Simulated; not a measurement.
# How long does r²SCAN take for HfRh2Ga?

The system is a crystal of composition HfRh2Ga. A relaxation of cell and atoms at the r²SCAN level (4 atoms, 12×12×12 k mesh) took 2.3 min, on 1 thread of an Arm Neoverse V2. Every run below took under five minutes.

Starting cell: 4 atoms, space group Fm-3m, edges of 4.465 Å, angles of 60°, 15.74 Å³ per atom. Relaxations of cell and atoms, run with an electronic-structure code. Settings: a 12×12×12 k mesh; no spin polarisation. Each one ran with 1 thread of an Arm Neoverse V2.
- PBE (plane waves to 420 eV with PAW): 44 s; relaxed volume 15.71 Å³/atom, no gap
- r²SCAN (plane waves to 500 eV with PAW): 2.3 min; relaxed volume 15.32 Å³/atom, no gap

No cost ratio is given, since the runs differ in settings.

The r²SCAN run was launched with `dft run input.yaml --threads 1 --pin off --max-ram 2560MiB --backend cpu --events-out ev --progress --plain --runs-dir out`.

Times are wall-clock times, each measured once on a shared host, where other jobs can slow it. The times of the program are those of a development build of December 2026. Results belong to these settings; their convergence is not shown here.
